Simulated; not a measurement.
# What PBE and HSE06 cost for CuGa11HO18

The system is a supercell of composition CuGa11HO18 with a charge of −1 per cell. A run at the HSE06 level (31 atoms, 1×1×1 shifted k mesh) needed 24 s, on one NVIDIA H100 GPU and 2 threads of an AMD EPYC 7R13 (Zen 3), building on an earlier run.

Cell: 31 atoms, edges of 9.250, 5.877 and 6.416 Å, angles of 103.3°, 103.9° and 90°, 10.61 Å³ per atom. Single points with forces, computed with an electronic-structure code. Settings: a 1×1×1 shifted k mesh; no spin polarisation. Hardware for each run: one NVIDIA H100 GPU and 2 threads of an AMD EPYC 7R13 (Zen 3).

| Method | Basis | Gap (eV) | Largest force (eV/Å) | Wall time | Notes |
| --- | --- | --- | --- | --- | --- |
| PBE | PAW (an earlier set), 550 eV | 2.15 | 0.023 | 8.6 s |  |
| r²SCAN | PAW (an earlier set), 500 eV | 2.46 | 0.384 | 15 s |  |
| HSE06 | PAW (an earlier set), 420 eV | 3.81 | 0.620 | 24 s | started from an earlier run; also populations and analysis of states |

No ratio to PBE is drawn for r²SCAN or HSE06, since the runs differ in settings. At one k point in this cell, the results of HSE06 may be off.

Each time is the wall time of a single run on a host shared with other jobs, which makes it rough. Other jobs may have used the GPU too. The times of the program are those of a development build of December 2026. Gaps lie between the cell's highest filled and lowest empty level on the k mesh. The 1×1×1 mesh is coarse, and a denser one would cost more. Results belong to these settings; their convergence is not shown here.
